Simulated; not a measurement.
The cost of calculations on C2H7NO2Ta

C2H7NO2Ta has 13 atoms, and is taken here as neutral and with spin multiplicity 4, which need not be its ground state. A run at the CCSD(T)/def2-TZVPP level (309 basis functions) finished in 2.4 min, on one NVIDIA H100 GPU and 2 threads of an AMD EPYC 7R13 (Zen 3). Every run below took under five minutes.

Neighbour distances include: Ta–O 1.90 to 1.93 Å, Ta–N 1.98 Å, Ta–C 3.05 Å, C–O 1.38 to 1.40 Å. Single points, run with an electronic-structure code. Settings: unrestricted; core potential. Each one ran with one NVIDIA H100 GPU and 2 threads of an AMD EPYC 7R13 (Zen 3).

Method   Basis                       Energy (hartree)  Correlation energy (hartree)  Wall time  Notes
PBE      def2-TZVP (237 functions)   −342.43331        –                             7.0 s
r²SCAN   def2-TZVP (237 functions)   −342.61780        –                             8.0 s
B3LYP    def2-TZVP (237 functions)   −342.76383        –                             9.0 s
PBE0     def2-TZVP (237 functions)   −342.39830        –                             8.5 s
ωB97M-V  def2-TZVP (237 functions)   −342.52850        –                             22 s
B2PLYP   def2-TZVP (237 functions)   −342.32593        –                             14 s       9 frozen orbitals
MP2      def2-QZVPP (576 functions)  −341.74494        −1.20093                      28 s       9 frozen orbitals
CCSD(T)  def2-TZVPP (309 functions)  −341.73862        −1.20934                      2.4 min    9 frozen orbitals

No ratio to PBE/def2-TZVP is drawn for the higher levels, because of different settings or searches for a lower state.

The CCSD(T)/def2-TZVPP run was launched with:
    dft run in.yaml --threads 2 --pin off --events-out ev --progress --plain --max-ram 34560MiB --backend cuda --devices 0, --max-vram 37GiB

Times are wall-clock times, each measured once on a host shared with other jobs, which makes it rough. Other jobs may have used the GPU too. The times of the program are those of a development build of December 2026. Unless noted, its times include a search for a lower state from other starts. Results belong to these settings; their convergence is not shown here.
